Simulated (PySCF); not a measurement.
How long does B3LYP take for C6H14O3Si?

C6H14O3Si (SMILES CC(C)OC(=O)C(C)O[SiH3]) has 24 atoms, and is taken here as neutral and with spin multiplicity 1. A run at the B3LYP-D3(BJ)/ma-def2-SVP level (254 basis functions) finished in 32 s in PySCF, on 1 thread of an AMD EPYC 7R43 (Zen 3).

Neighbour distances include: Si–O 1.63 Å, C–O 1.20 to 1.45 Å, C–C 1.52 to 1.53 Å, Si–H 1.46 Å. NMR calculation with field gradients and fields on a grid, computed with PySCF 2.14.0 (with in-house routines). Settings: pcSseg-1 (247 functions); density fitting. PBE0 took 55 s on 1 thread of an Intel Xeon Platinum 8581C (Emerald Rapids). Result: mean C shielding 120.7 ppm, mean H shielding 29.07 ppm, HOMO–LUMO gap 7.82 eV.

Neighbour distances include: Si–O 1.63 Å, C–O 1.20 to 1.45 Å, C–C 1.52 to 1.53 Å, Si–H 1.46 Å. Single point, run with PySCF 2.14.0 (with in-house routines). Settings: ma-def2-SVP (254 functions); density fitting. B3LYP-D3(BJ) took 32 s on 1 thread of an AMD EPYC 7R43 (Zen 3). Result: energy −751.91267 hartree, HOMO–LUMO gap 7.16 eV, dipole 3.96 D.

Times are wall-clock times, each measured once on a shared host, where other jobs can slow it. The results hold for the settings shown, and need not be converged.
